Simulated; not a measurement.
# The cost of calculations on C7H8

C7H8 has 15 atoms, and is taken here with a charge of +1 and with spin multiplicity 2. A run at the CCSD(T)/def2-TZVPP level (329 basis functions) finished in 33 s, on one NVIDIA H100 GPU and 2 threads of an AMD EPYC 7R13 (Zen 3). Every run below took under a minute.

Neighbour distances: C–C 1.33 to 1.55 Å, C–H 1.08 to 1.09 Å. Single points, run with an electronic-structure code. Settings: unrestricted. Hardware for each run: one NVIDIA H100 GPU and 2 threads of an AMD EPYC 7R13 (Zen 3).

| Method | Basis | Energy (hartree) | Correlation energy (hartree) | Wall time | Notes |
| --- | --- | --- | --- | --- | --- |
| PBE-D4 | def2-TZVPP (329 functions) | −270.92137 | – | 4.3 s |  |
| r²SCAN-D4 | def2-TZVPP (329 functions) | −271.11156 | – | 5.5 s |  |
| B3LYP-D4 | def2-TZVPP (329 functions) | −271.29314 | – | 5.5 s |  |
| PBE0-D4 | def2-TZVPP (329 functions) | −270.95280 | – | 3.7 s |  |
| ωB97M-V | def2-TZVPP (329 functions) | −271.14640 | – | 8.1 s |  |
| B2PLYP | def2-TZVPP (329 functions) | −271.01750 | – | 5.5 s | 7 frozen orbitals |
| MP2 | def2-QZVPP (639 functions) | −270.63178 | −1.14590 | 11 s | 7 frozen orbitals |
| CCSD(T) | def2-TZVPP (329 functions) | −270.65939 | −1.18489 | 33 s | 7 frozen orbitals |

No ratio to PBE-D4/def2-TZVPP is drawn for the higher levels, because of different settings or searches for a lower state.

The CCSD(T)/def2-TZVPP run was launched with `dft run in.yaml --threads 2 --pin off --events-out ev --progress --plain --max-ram 22528MiB --backend cuda --devices 0, --max-vram 18GiB`.

Each time is the wall time of a single run on a shared host, where other jobs can slow it. Other jobs may have used the GPU too. The times of the program are those of a development build of December 2026. Unless noted, its times include a search for a lower state from other starts. The results hold for the settings shown, and need not be converged.
